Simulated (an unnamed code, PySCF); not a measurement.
Timings for C5H12S: PBE, CCSD(T) and more

C5H12S (SMILES CCC(C)CS) has 18 atoms, and is taken here as neutral and with spin multiplicity 1. A run at the CCSD(T)/def2-TZVPP level (365 basis functions) needed 9.0 s in the unnamed code, on one NVIDIA H100 GPU and 2 threads of an AMD EPYC 7R13 (Zen 3).

Neighbour distances: C–S 1.81 Å, C–C 1.52 to 1.53 Å, S–H 1.34 Å, C–H 1.09 to 1.10 Å. Single points, computed with the unnamed code. Each run used one NVIDIA H100 GPU and 2 threads of an AMD EPYC 7R13 (Zen 3).

Method     Basis                       Energy (hartree)  Correlation energy (hartree)  HOMO–LUMO gap (eV)  Dipole (D)  Wall time  Notes
LDA        def2-TZVPP (365 functions)  −592.77881        –                             5.06                –           3.5 s
revPBE-D4  def2-TZVPP (365 functions)  −595.94729        –                             5.17                –           2.7 s
B97M-V     def2-TZVPP (365 functions)  −595.94688        –                             5.68                –           4.0 s
r²SCAN-D4  def2-TZVPP (365 functions)  −595.88887        –                             5.77                1.62        2.8 s      also forces
HSE06-D4   def2-TZVPP (365 functions)  −595.64553        –                             6.51                –           4.9 s
LC-ωPBE    def2-TZVPP (365 functions)  −595.81038        –                             12.28               –           4.1 s
PBE0-D4    def2-TZVPP (365 functions)  −595.66686        –                             7.29                –           3.0 s
B2PLYP     def2-TZVPP (365 functions)  −595.71635        –                             –                   –           4.3 s      10 frozen orbitals
MP2        def2-QZVPP (715 functions)  −595.10174        −1.13623                      –                   –           4.1 s      10 frozen orbitals
RPA@PBE    def2-TZVPP (365 functions)  −595.68970        −1.80490                      –                   –           3.2 s      10 frozen orbitals
CCSD(T)    def2-TZVPP (365 functions)  −595.12970        −1.18482                      –                   –           9.0 s      10 frozen orbitals

No ratio to LDA/def2-TZVPP is drawn for the higher levels, because of different settings or a GPU on a shared host.

Another geometry was used too. Neighbour distances: C–S 1.83 Å, C–C 1.52 to 1.53 Å, S–H 1.33 Å, C–H 1.09 to 1.10 Å. Single points, computed with PySCF 2.14.0. Settings: 6-31G* (112 functions). Each run used 1 thread of an Intel Xeon at 2.7 GHz.

Method   Energy (hartree)  Correlation energy (hartree)  HOMO–LUMO gap (eV)  Dipole (D)  Notes
PBE      −595.45792        –                             5.43                1.82
r²SCAN   −595.76269        –                             5.98                1.88
PBE0     −595.54120        –                             7.73                1.84
B2PLYP   −595.51042        –                             –                   –           10 frozen orbitals
CCSD(T)  −594.71277        −0.87913                      –                   –           10 frozen orbitals

The CCSD(T)/def2-TZVPP run was launched with:
    dft run in.yaml --threads 2 --pin off --events-out ev --progress --plain --max-ram 20480MiB --backend cuda --devices 0, --max-vram 18GiB

Times are wall-clock times, each measured once on a host shared with other jobs, which makes it rough. Other jobs may have used the GPU too. The unnamed code was a development build of December 2026, and later builds may differ in speed. Unless noted, its times include a search for a lower state from other starts. The results hold for the settings shown, and need not be converged.
